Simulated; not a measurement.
K7Ta8O24 at 3 levels of theory: results, times and hardware

The system is a supercell of composition K7Ta8O24 with a charge of −1 per cell. A run at the HSE06 level (39 atoms, 1×1×1 shifted k mesh) finished in 41 s, on 8 threads of an Arm Neoverse V2. Every run below took under a minute.

Cell: 39 atoms, edges of 8.046 Å, angles of 90°, 13.36 Å³ per atom. Single points with forces, computed with an electronic-structure code. Settings: no spin polarisation. Each one ran with 8 threads of an Arm Neoverse V2.

Method  Basis                         k mesh         Gap (eV)  Largest force (eV/Å)  Wall time
PBE     PAW (an earlier set), 420 eV  2×2×2 shifted  3.13      0.016                 11 s
r²SCAN  PAW (an earlier set), 500 eV  1×1×1 shifted  3.53      0.102                 5.3 s
HSE06   PAW (an earlier set), 420 eV  1×1×1 shifted  4.56      0.150                 41 s

No ratio to PBE is drawn for r²SCAN or HSE06, since the runs differ in settings.

The HSE06 run was launched with:
    dft run input.yaml --threads 8 --pin off --max-ram 18841MiB --backend cpu --events-out ev --progress --plain --runs-dir out

Each time is the wall time of a single run on a host shared with other jobs, which makes it rough. The times of the program are those of a development build of December 2026. Gaps lie between the cell's highest filled and lowest empty level on the k mesh. The 1×1×1 mesh is coarse, and a denser one would cost more. The results hold for the settings shown, and need not be converged.
